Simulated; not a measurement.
Timings for Ga3HO5: LDA, CCSD(T) and more

Ga3HO5 has 9 atoms, and is taken here as neutral and with spin multiplicity 1. A run at the CCSD(T)/def2-SVP level (171 basis functions) finished in 2.0 min, on 4 threads of an Arm Neoverse V1, building on an earlier run. Every run below took under five minutes.

Neighbour distances: Ga–Ga 3.02 Å, Ga–O 1.79 to 2.17 Å, O–O 1.58 to 1.59 Å, O–H 0.98 Å. Single points, run with an electronic-structure code. Settings: no search from other starts; started from an earlier run. Each one ran with 4 threads of an Arm Neoverse V1.

Method     Basis                      Energy (hartree)  Correlation energy (hartree)  HOMO–LUMO gap (eV)  Wall time  Notes
LDA        def2-TZVP (305 functions)  −6139.73875       –                             2.79                3.3 s
BLYP-D4    def2-TZVP (305 functions)  −6151.66848       –                             2.90                6.5 s
r²SCAN-D4  def2-TZVP (305 functions)  −6151.23419       –                             3.45                11 s
PBE0-D4    def2-TZVP (305 functions)  −6150.28066       –                             5.31                18 s
CCSD(T)    def2-SVP (171 functions)   −6145.11809       −1.59749                      –                   2.0 min    32 frozen orbitals

No ratio to LDA/def2-TZVP is drawn for r²SCAN-D4/def2-TZVP, PBE0-D4/def2-TZVP or CCSD(T)/def2-SVP, because of different settings or a start from an earlier run.

The CCSD(T)/def2-SVP run was launched with:
    dft run in.yaml --threads 4 --pin off --events-out ev --progress --plain --max-ram 4787MiB

Times are wall-clock times, each measured once on a shared host, where other jobs can slow it. The program was a development build of December 2026, and later builds may differ in speed. The results hold for the settings shown, and need not be converged.
